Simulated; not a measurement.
# How long does CCSD(T) take for CH4B2Si?

CH4B2Si has 8 atoms, and is taken here as neutral and with spin multiplicity 1. A run at the CCSD(T)/def2-TZVPP level (191 basis functions) finished in 31 s, on 2 threads of an Arm Neoverse V2. Every run below took under a minute.

Neighbour distances include: Si–C 1.89 Å, B–Si 2.07 to 2.11 Å, B–C 1.39 Å, B–B 1.57 Å. Single points, run with an electronic-structure code. Settings: def2-TZVPP (191 functions). Each one ran with 2 threads of an Arm Neoverse V2.

| Method | Energy (hartree) | Correlation energy (hartree) | HOMO–LUMO gap (eV) | Wall time | Notes |
| --- | --- | --- | --- | --- | --- |
| PBE-D4 | −379.36108 | – | – | 1.8 s |  |
| r²SCAN-D4 | −379.56038 | – | – | 3.2 s |  |
| B3LYP-D4 | −379.68414 | – | – | 2.1 s |  |
| PBE0-D4 | −379.40341 | – | 4.70 | 2.2 s |  |
| ωB97M-V | −379.57352 | – | – | 7.5 s |  |
| CCSD(T) | −378.96487 | −0.53434 | – | 31 s | 8 frozen orbitals |

On like hardware and at like settings, r²SCAN-D4 took about 1.8 times as long as PBE-D4, ωB97M-V about 4.3 times and CCSD(T) about 17 times.

The CCSD(T) run was launched with `dft run in.yaml --threads 2 --pin off --events-out ev --progress --plain --max-ram 4352MiB`.

Times are wall-clock times, each measured once on a host shared with other jobs, which makes it rough. The times of the program are those of a development build of December 2026. Unless noted, its times include a search for a lower state from other starts. The results hold for the settings shown, and need not be converged.
